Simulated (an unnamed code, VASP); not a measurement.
# Ga12Sb9As3 at 3 levels of theory: results, times and hardware

The system is an interface cell of composition Ga12Sb9As3. A run at the HSE06 level (24 atoms, 4×4×1 k mesh) took 25 s in the unnamed code, on one NVIDIA GB200 GPU and 8 threads of an Arm Neoverse V2.

Cell: 24 atoms, edges of 4.323, 4.323 and 41.156 Å, angles of 90°, 90° and 120°. Single points with forces, populations and analysis of states, computed with the unnamed code. Settings: a 4×4×1 k mesh; no spin polarisation. Each run used one NVIDIA GB200 GPU and 8 threads of an Arm Neoverse V2.

| Method | Basis | Gap (eV) | Largest force (eV/Å) | Wall time |
| --- | --- | --- | --- | --- |
| r²SCAN | PAW, 500 eV | none | 0.073 | 3.1 s |
| HSE06 | PAW, 420 eV | 0.04 | 0.127 | 25 s |

No ratio is drawn from the two times, since the runs differ in settings.

The cell is the same as above. Single points with forces and stress, computed with VASP 6.6.1. Settings: no spin polarisation. Each run used 1 MPI rank on an Intel Xeon.

| Method | Basis | k mesh | Gap (eV) | Largest force (eV/Å) | Notes |
| --- | --- | --- | --- | --- | --- |
| PBEsol | PAW (As, Ga_d, Sb), 400 eV | 6×6×1 | 0.03 | 0.009 |  |
| r²SCAN | PAW (As, Ga_d, Sb), 440 eV | 4×4×1 | none | 0.087 | also fields on a grid |

The HSE06 run was launched with `dft run in.yaml --threads 8 --pin off --max-ram 118750MiB --runs-dir r --events-out ev --progress --plain --backend cuda --devices 0, --max-vram 170GiB`.

Times are wall-clock times, each measured once on a host shared with other jobs, which makes it rough. Other jobs may have used the GPU too. The times of the unnamed code are those of a development build of December 2026. Gaps lie between the cell's highest filled and lowest empty level on the k mesh. Results belong to these settings; their convergence is not shown here.
